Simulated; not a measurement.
# Timings for NbSi11O24: PBE, HSE06 and more

The system is a supercell of composition NbSi11O24 with a charge of +1 per cell. A run at the HSE06 level (36 atoms, 1×1×1 shifted k mesh) took 24 s, on 8 threads of an Intel Xeon Platinum 8259CL (Cascade Lake), building on an earlier run. Every run below took under a minute.

Cell: 36 atoms, edges of 7.454, 7.454 and 10.042 Å, angles of 70.3°, 70.3° and 71.4°, 13.36 Å³ per atom. Single points with forces, computed with an electronic-structure code. Settings: a 1×1×1 shifted k mesh; no spin polarisation. Hardware for each run: 8 threads of an Intel Xeon Platinum 8259CL (Cascade Lake).
- PBE (plane waves to 550 eV with PAW (an earlier set)): 4.6 s; gap 4.10 eV, largest force 0.010 eV/Å
- r²SCAN (plane waves to 500 eV with PAW (an earlier set)): 6.9 s; gap 4.55 eV, largest force 0.321 eV/Å
- HSE06 (plane waves to 420 eV with PAW (an earlier set); started from an earlier run; also populations and analysis of states): 24 s; gap 5.77 eV, largest force 0.519 eV/Å

No ratio to PBE is drawn for r²SCAN or HSE06, since the runs differ in settings.

The HSE06 run was launched with `dft run input.yaml --threads 8 --pin off --max-ram 19783MiB --backend cpu --events-out ev --progress --plain --runs-dir out`.

Times are wall-clock times, each measured once on a shared host, where other jobs can slow it. The program was a development build of December 2026, and later builds may differ in speed. Gaps lie between the cell's highest filled and lowest empty level on the k mesh. The 1×1×1 mesh is coarse, and a denser one would cost more. The results hold for the settings shown, and need not be converged.
